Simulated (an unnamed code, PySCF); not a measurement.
# The cost of calculations on C5H12Si

C5H12Si (SMILES CC1CC([SiH3])C1) has 18 atoms, and is taken here as neutral and with spin multiplicity 1. An NMR calculation at the PBE0/pcSseg-1 level (169 basis functions) needed 27 s in PySCF, on 1 thread of an Arm Neoverse V1.

Neighbour distances: Si–C 1.88 Å, C–C 1.51 to 1.55 Å, Si–H 1.50 Å, C–H 1.10 Å. NMR calculations, run with PySCF 2.14.0 (with in-house routines). Settings: pcSseg-1 (169 functions); density fitting. Each one ran with 1 thread of an Arm Neoverse V1.

| Method | Mean C shielding (ppm) | Mean H shielding (ppm) | HOMO–LUMO gap (eV) | Wall time | Notes |
| --- | --- | --- | --- | --- | --- |
| KT3 | 153.8 | 29.13 | 7.08 | 31 s |  |
| PBE0 | 159.0 | 29.09 | 8.98 | 27 s | continuum solvent, water |

No ratio is drawn from the two times, since the runs differ in settings.

Another geometry was used too. Neighbour distances: Si–C 1.90 Å, C–C 1.52 to 1.54 Å, Si–H 1.46 to 1.47 Å, C–H 1.09 Å. Single point, run with the unnamed code. Settings: def2-SVP (148 functions); no search from other starts. r²SCAN-D4 result: energy −486.82676 hartree.

The r²SCAN-D4/def2-SVP run was launched with `dft run input.yaml --threads 4 --pin off --max-ram 7830MiB --events-out events.jsonl --progress --plain --runs-dir runs`.

Each time is the wall time of a single run on a shared host, where other jobs can slow it. The unnamed code was a development build of December 2026. The results hold for the settings shown, and need not be converged.
